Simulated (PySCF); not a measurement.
# The cost of calculations on C4H5FO

C4H5FO (SMILES O=C1CC(F)C1) has 11 atoms, and is taken here as neutral and with spin multiplicity 1. An NMR calculation at the PBE0/def2-SVPD level (166 basis functions) needed 16 s in PySCF, on 1 thread of an Arm Neoverse V2. Every run below took under a minute.

Neighbour distances: C–F 1.37 Å, C–O 1.19 Å, C–C 1.52 to 1.54 Å, C–H 1.09 Å. NMR calculations with field gradients, computed with PySCF 2.14.0 (with in-house routines). Settings: density fitting. Each run used 1 thread of an Arm Neoverse V2.
- HCTH407 (pcSseg-1, 127 functions; continuum solvent, water; also a triplet excitation): 8.7 s; mean C shielding 82.1 ppm, mean H shielding 27.61 ppm, HOMO–LUMO gap 4.08 eV
- PBE0 (def2-SVPD, 166 functions): 16 s; mean C shielding 99.9 ppm, mean H shielding 28.09 ppm, HOMO–LUMO gap 6.48 eV

No cost ratio is given, since the runs differ in settings.

Times are wall-clock times, each measured once on a shared host, where other jobs can slow it. Results belong to these settings; their convergence is not shown here.
